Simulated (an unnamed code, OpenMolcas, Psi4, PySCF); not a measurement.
# AlPH6 at 24 levels of theory: results, times and hardware

AlPH6 (SMILES [AlH3-][PH3+]) has 8 atoms, and is taken here as neutral and with spin multiplicity 1. A run at the CCSD(T)/def2-TZVPP level (168 basis functions) took 6.5 s in the unnamed code, on 4 threads of an Arm Neoverse V1.

Neighbour distances: Al–P 2.51 Å, P–H 1.41 Å, Al–H 1.60 Å. Single points, run with the unnamed code. Each one ran with 4 threads of an Arm Neoverse V1.

| Method | Basis | Energy (hartree) | Correlation energy (hartree) | HOMO–LUMO gap (eV) | Dipole (D) | Wall time | Notes |
| --- | --- | --- | --- | --- | --- | --- | --- |
| LDA | def2-TZVPP (168 functions) | −584.98525 | – | 5.34 | – | 0.50 s |  |
| revPBE-D4 | def2-TZVPP (168 functions) | −587.27091 | – | 5.44 | – | 0.80 s |  |
| B97M-V | def2-TZVPP (168 functions) | −587.23858 | – | 5.89 | – | 3.8 s |  |
| r²SCAN-D4 | def2-TZVPP (168 functions) | −587.31772 | – | 5.98 | 4.17 | 1.9 s | also forces |
| HSE06-D4 | def2-TZVPP (168 functions) | −587.11233 | – | 6.78 | – | 1.1 s |  |
| PBE0-D4 | def2-TZVPP (168 functions) | −587.12683 | – | 7.56 | – | 1.0 s |  |
| r²SCAN0-D4 | def2-TZVPP (168 functions) | −587.31013 | – | 7.92 | – | 1.9 s |  |
| B2PLYP | def2-TZVPP (168 functions) | −587.12436 | – | – | – | 1.6 s | 10 frozen orbitals |
| MP2 | cc-pV(Q+d)Z (308 functions) | −586.44975 | −0.28917 | – | – | 4.1 s | 10 frozen orbitals |
| RPA@PBE | def2-TZVPP (168 functions) | −586.67182 | −0.56379 | – | – | 1.4 s | 10 frozen orbitals |
| CCSD(T) | def2-TZVPP (168 functions) | −586.47366 | −0.33019 | – | – | 6.5 s | 10 frozen orbitals |

At the same numerical settings on the same kind of machine, B2PLYP/def2-TZVPP took about 0.44 times as long as B97M-V/def2-TZVPP, RPA@PBE/def2-TZVPP about 0.37 times and CCSD(T)/def2-TZVPP about 1.7 times. A ratio under one can come from fewer iterations or a quieter host. No ratio to B97M-V/def2-TZVPP is drawn for MP2/cc-pV(Q+d)Z, since the runs differ in settings.

Another geometry was used too. Neighbour distances: Al–P 2.51 Å, P–H 1.38 Å, Al–H 1.57 Å. Single points, run with Psi4 1.11.

| Method | Basis | Energy (hartree) | Correlation energy (hartree) | HOMO–LUMO gap (eV) | Dipole (D) | Hardware | Notes |
| --- | --- | --- | --- | --- | --- | --- | --- |
| SVWN5 | 6-31G* (48 functions) | −584.91779 | – | 5.74 | 4.05 | 1 thread, AMD EPYC 7R43 (Zen 3) | also forces |
| M06-L | aug-cc-pVDZ (108 functions) | −587.35088 | – | 6.32 | 3.68 | 1 thread, AMD EPYC 7R43 (Zen 3) |  |
| PBE0 | aug-cc-pVDZ (108 functions) | −587.09453 | – | 7.29 | 3.83 | 1 thread, AMD EPYC 7R43 (Zen 3) |  |
| DSD-PBEP86 | aug-cc-pVDZ (108 functions) | −586.74954 | – | – | – | 1 thread, Intel Xeon 6975P-C (Granite Rapids) | 10 frozen orbitals; density fitting for correlation |
| MP3 | aug-cc-pVDZ (108 functions) | −586.38768 | −0.27243 | – | – | 1 thread, Intel Xeon 6975P-C (Granite Rapids) | 10 frozen orbitals |

Another geometry was used too. Neighbour distances: Al–P 2.53 Å, P–H 1.38 Å, Al–H 1.57 Å. Single points, computed with OpenMolcas 26.06. Each run used 1 thread of an Arm Neoverse V1.

| Method | Basis | Energy (hartree) | Correlation energy (hartree) | HOMO–LUMO gap (eV) | Dipole (D) | Notes |
| --- | --- | --- | --- | --- | --- | --- |
| PBE | 6-31G (38 functions) | −586.94024 | – | 6.01 | 4.55 | also forces |
| r²SCAN | 6-31G* (48 functions) | −587.24772 | – | 6.17 | 4.21 | also forces |
| B3LYP | 6-31G* (48 functions) | −587.35793 | – | 7.40 | 4.11 | also forces |
| B2PLYP | 6-31+G* (56 functions) | −587.02383 | – | – | – | 10 frozen orbitals |
| CISD | pc-0 (38 functions) | −585.89041 | −0.13347 | – | – | 10 frozen orbitals |
| CCSD | 6-31G (38 functions) | −586.13928 | −0.14577 | – | – | 10 frozen orbitals |

Neighbour distances: Al–P 2.51 Å, P–H 1.41 Å, Al–H 1.60 Å. Single points, computed with PySCF 2.14.0. Settings: def2-TZVPP (168 functions); density fitting. Each one ran with 2 threads of an Intel Xeon Platinum 8488C (Sapphire Rapids).

| Method | Energy (hartree) | Correlation energy (hartree) | HOMO–LUMO gap (eV) | Dipole (D) | Notes |
| --- | --- | --- | --- | --- | --- |
| PBE-D4 | −587.06563 | – | 5.42 | 4.03 |  |
| r²SCAN-D4 | −587.31778 | – | 5.98 | 4.17 |  |
| ωB97M-V | −587.31018 | – | 11.47 | 4.10 |  |
| PBE-QIDH | −586.94969 | – | – | – | 10 frozen orbitals |
| MP2 | −586.41377 | −0.27031 | – | – | 10 frozen orbitals |
| CCSD(T) | −586.47393 | −0.33047 | – | – | 10 frozen orbitals |

MP2 gives 82 % of the correlation energy of CCSD(T).

The CCSD(T)/def2-TZVPP (unnamed code) run was launched with `dft run in.yaml --threads 4 --pin off --events-out ev --progress --plain --max-ram 10444MiB`.

Times are wall-clock times, each measured once on a shared host, where other jobs can slow it. The times of the unnamed code are those of a development build of December 2026. Unless noted, its times include a search for a lower state from other starts. Results belong to these settings; their convergence is not shown here.
